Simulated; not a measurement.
# Timings for C2HNOS: LDA, CCSD(T) and more

C2HNOS has 6 atoms, and is taken here as neutral and with spin multiplicity 1. A run at the CCSD(T)/def2-TZVPP level (180 basis functions) finished in 60 s, on 2 threads of an Arm Neoverse V1. Every run below took under five minutes.

Neighbour distances: C–S 1.55 Å, C–O 1.19 Å, C–N 1.21 to 1.39 Å, C–H 1.10 Å. Single points, run with an electronic-structure code. Hardware for each run: 2 threads of an Arm Neoverse V1.

| Method | Basis | Energy (hartree) | Correlation energy (hartree) | HOMO–LUMO gap (eV) | Dipole (D) | Wall time | Notes |
| --- | --- | --- | --- | --- | --- | --- | --- |
| LDA | def2-TZVPP (180 functions) | −602.03558 | – | 3.59 | – | 1.2 s |  |
| BLYP-D4 | def2-TZVPP (180 functions) | −605.04183 | – | 3.69 | – | 1.8 s |  |
| B97M-V | def2-TZVPP (180 functions) | −604.93183 | – | 4.33 | – | 9.0 s |  |
| r²SCAN-D4 | def2-TZVPP (180 functions) | −604.92960 | – | 4.12 | 1.71 | 4.8 s | also forces |
| HSE06-D4 | def2-TZVPP (180 functions) | −604.67351 | – | 5.18 | – | 3.1 s |  |
| PBE0-D4 | def2-TZVPP (180 functions) | −604.69037 | – | 5.96 | – | 2.8 s |  |
| r²SCANh-D4 | def2-TZVPP (180 functions) | −604.91042 | – | 4.98 | – | 4.9 s |  |
| B2PLYP | def2-TZVPP (180 functions) | −604.78635 | – | – | – | 4.7 s | 9 frozen orbitals |
| MP2 | def2-QZVPP (328 functions) | −604.21063 | −0.95916 | – | – | 15 s | 9 frozen orbitals |
| RPA@PBE | def2-TZVPP (180 functions) | −604.54899 | −1.38103 | – | – | 6.0 s | 9 frozen orbitals |
| CCSD(T) | def2-TZVPP (180 functions) | −604.18163 | −0.94973 | – | – | 60 s | 9 frozen orbitals |

At the same numerical settings on the same kind of machine, B2PLYP/def2-TZVPP took about 4.1 times as long as LDA/def2-TZVPP, RPA@PBE/def2-TZVPP about 5.2 times and CCSD(T)/def2-TZVPP about 52 times. No ratio to LDA/def2-TZVPP is drawn for r²SCAN-D4/def2-TZVPP or MP2/def2-QZVPP, since the runs differ in settings.

The CCSD(T)/def2-TZVPP run was launched with `dft run in.yaml --threads 2 --pin off --events-out ev --progress --plain --max-ram 4352MiB`.

Each time is the wall time of a single run on a shared host, where other jobs can slow it. The times of the program are those of a development build of December 2026. Unless noted, its times include a search for a lower state from other starts. The results hold for the settings shown, and need not be converged.
